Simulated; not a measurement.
# How long does CCSD(T) take for CH8ClNSi2?

CH8ClNSi2 (SMILES NC([SiH3])[SiH2]Cl) has 13 atoms, and is taken here as neutral and with spin multiplicity 1. A run at the CCSD(T)/def2-TZVPP level (300 basis functions) finished in 15 min, on 4 threads of an Arm Neoverse V1.

Neighbour distances include: Si–Cl 2.06 Å, Si–C 1.87 to 1.89 Å, C–N 1.47 Å, Si–H 1.48 to 1.49 Å. Single points, run with an electronic-structure code. Hardware for each run: 4 threads of an Arm Neoverse V1.

| Method | Basis | Energy (hartree) | Correlation energy (hartree) | HOMO–LUMO gap (eV) | Dipole (D) | Wall time | Notes |
| --- | --- | --- | --- | --- | --- | --- | --- |
| PBE-D4 | def2-TZVPP (300 functions) | −1136.35628 | – | 4.87 | 1.50 | 3.8 s | also forces |
| r²SCAN-D4 | def2-TZVPP (300 functions) | −1136.82847 | – | 5.55 | 1.56 | 7.5 s | also forces |
| PBE0-D4 | def2-TZVPP (300 functions) | −1136.46522 | – | 7.11 | – | 5.5 s |  |
| ωB97M-V | def2-TZVPP (300 functions) | −1136.84806 | – | 11.11 | 1.57 | 18 s | also forces |
| ωB97X-V | def2-TZVPP (300 functions) | −1136.78197 | – | 11.53 | – | 13 s |  |
| B2PLYP | def2-TZVPP (300 functions) | −1136.50803 | – | – | – | 8.5 s | 17 frozen orbitals |
| MP2 | def2-QZVPP (564 functions) | −1135.38642 | −0.89722 | – | – | 38 s | 17 frozen orbitals |
| CCSD(T) | def2-TZVPP (300 functions) | −1135.38893 | −0.93524 | – | – | 15 min | 17 frozen orbitals |

On like hardware and at like settings, r²SCAN-D4/def2-TZVPP took about 2.0 times as long as PBE-D4/def2-TZVPP, and ωB97M-V/def2-TZVPP about 4.7 times. No ratio to PBE-D4/def2-TZVPP is drawn for the other higher levels, since the runs differ in settings.

The CCSD(T)/def2-TZVPP run was launched with `dft run in.yaml --threads 4 --pin off --events-out ev --progress --plain --max-ram 10444MiB`.

Times are wall-clock times, each measured once on a host shared with other jobs, which makes it rough. The times of the program are those of a development build of December 2026. Unless noted, its times include a search for a lower state from other starts. Results belong to these settings; their convergence is not shown here.
